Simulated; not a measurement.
# The cost of calculations on C2H7InO2

C2H7InO2 has 12 atoms, and is taken here as neutral and with spin multiplicity 1. A run at the r²SCAN-D4/def2-SVP level (117 basis functions) needed 2.8 s, on 2 threads of an Arm Neoverse V1.

Neighbour distances include: In–O 2.06 to 2.46 Å, In–C 2.63 Å, C–O 1.36 to 1.43 Å, In–H 1.70 Å. Single points, computed with an electronic-structure code. Hardware for each run: 2 threads of an Arm Neoverse V1.

| Method | Basis | Energy (hartree) | HOMO–LUMO gap (eV) | Wall time | Notes |
| --- | --- | --- | --- | --- | --- |
| r²SCAN-D4 | def2-SVP (117 functions) | −420.74165 | 4.44 | 2.8 s | no search from other starts; core potential |
| HF | STO-3G (54 functions) | −5909.47131 | – | 0.54 s |  |

No ratio is drawn from the two times, since the runs differ in settings.

The r²SCAN-D4/def2-SVP run was launched with `dft run input.yaml --threads 2 --pin off --max-ram 5220MiB --events-out events.jsonl --progress --plain --runs-dir runs`.

Each time is the wall time of a single run on a host shared with other jobs, which makes it rough. The times of the program are those of a development build of December 2026. Unless noted, its times include a search for a lower state from other starts. Results belong to these settings; their convergence is not shown here.
